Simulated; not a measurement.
# BSi2H6OF: results and run times by method

BSi2H6OF (SMILES F[SiH2]BO[SiH3]) has 11 atoms, and is taken here as neutral and with spin multiplicity 1. A run at the r²SCAN-D4/def2-SVP level (108 basis functions) finished in 1.9 s, on 2 threads of an Intel Xeon Platinum 8259CL (Cascade Lake).

Neighbour distances include: Si–F 1.63 Å, Si–O 1.62 Å, B–Si 1.97 Å, B–O 1.32 Å. Single points, run with an electronic-structure code. Each run used 2 threads of an Intel Xeon Platinum 8259CL (Cascade Lake).

| Method | Basis | Energy (hartree) | HOMO–LUMO gap (eV) | Wall time | Notes |
| --- | --- | --- | --- | --- | --- |
| r²SCAN-D4 | def2-SVP (108 functions) | −782.10873 | 4.39 | 1.9 s | no search from other starts |
| HF | STO-3G (39 functions) | −771.03174 | – | 0.36 s |  |

No cost ratio is given, since the runs differ in settings.

The r²SCAN-D4/def2-SVP run was launched with `dft run input.yaml --threads 2 --pin off --max-ram 4350MiB --events-out events.jsonl --progress --plain --runs-dir runs`.

Times are wall-clock times, each measured once on a shared host, where other jobs can slow it. The times of the program are those of a development build of December 2026. Unless noted, its times include a search for a lower state from other starts. The results hold for the settings shown, and need not be converged.
